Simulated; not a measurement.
# How long does HSE06 take for Ta24NO60?

The system is a supercell of composition Ta24NO60 with a charge of +1 per cell. A run at the HSE06 level (85 atoms, 1×1×1 k mesh) needed 3.2 min, on 8 threads of an AMD EPYC 9R45 (Zen 5), building on an earlier run. Every run below took under five minutes.

Cell: 85 atoms, edges of 13.272, 13.272 and 10.709 Å, angles of 90°, 90° and 50.9°, 17.22 Å³ per atom. Single points with forces, computed with an electronic-structure code. Settings: a 1×1×1 k mesh; spin-polarised; total moment held. Each one ran with 8 threads of an AMD EPYC 9R45 (Zen 5).
- PBEsol (plane waves to 420 eV with PAW (an earlier set); started from an earlier run): 4.8 s; gap 1.56 eV, largest force 0.027 eV/Å, net moment 2.00 μB
- r²SCAN (plane waves to 500 eV with PAW (an earlier set)): 23 s; gap 2.59 eV, largest force 0.436 eV/Å, net moment 2.00 μB
- HSE06 (plane waves to 420 eV with PAW (an earlier set); started from an earlier run; also populations, field gradients and analysis of states): 3.2 min; gap 3.80 eV, largest force 0.296 eV/Å, net moment 2.00 μB

No ratio to PBEsol is drawn for r²SCAN or HSE06, since the runs differ in settings. From PBEsol to HSE06 the gap goes from 1.56 to 3.80 eV.

The HSE06 run was launched with `dft run input.yaml --threads 8 --pin off --max-ram 19783MiB --backend cpu --events-out ev --progress --plain --runs-dir out`.

Times are wall-clock times, each measured once on a shared host, where other jobs can slow it. The times of the program are those of a development build of December 2026. With spin, its times can include a search for a lower state. Gaps lie between the cell's highest filled and lowest empty level on the k mesh. The results hold for the settings shown, and need not be converged.
